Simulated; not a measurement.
# How long does HSE06 take for Cd13Zn3Se16?

The system is a periodic cell of composition Cd13Zn3Se16. A run at the HSE06 level (64 atoms, 1×1×1 k mesh) took 50 s, on one NVIDIA GB200 GPU and 8 threads of an Arm Neoverse V2. Every run below took under a minute.

Cell: 64 atoms, space group P1, edges of 11.990 Å, angles of 90°, 26.93 Å³ per atom. Single point with forces, populations and analysis of states, run with an electronic-structure code. Settings: plane waves to 420 eV with PAW; a 1×1×1 k mesh; no spin polarisation. HSE06 took 50 s on one NVIDIA GB200 GPU and 8 threads of an Arm Neoverse V2. Result: gap 1.68 eV, largest force 0.086 eV/Å.

Starting cell: 64 atoms, space group P1, edges of 11.990 Å, angles of 90°, 26.93 Å³ per atom. Its atoms' positions may differ from those above. Relaxation of the atoms and part of the cell, computed with an electronic-structure code. Further output: populations. Settings: plane waves to 420 eV with PAW; a 1×1×1 shifted k mesh; no spin polarisation; symmetry off. PBEsol took 6.5 s on one NVIDIA GB200 GPU and 8 threads of an Arm Neoverse V2. Result: relaxed volume 26.93 Å³/atom, gap 1.72 eV.

The HSE06 run was launched with `dft run in.yaml --threads 8 --pin off --max-ram 118750MiB --runs-dir r --events-out ev --progress --plain --backend cuda --devices 0, --max-vram 170GiB`.

Each time is the wall time of a single run on a shared host, where other jobs can slow it. Other jobs may have used the GPU too. The times of the program are those of a development build of December 2026. Gaps are read on the k mesh, which can miss the band edges. The results hold for the settings shown, and need not be converged.
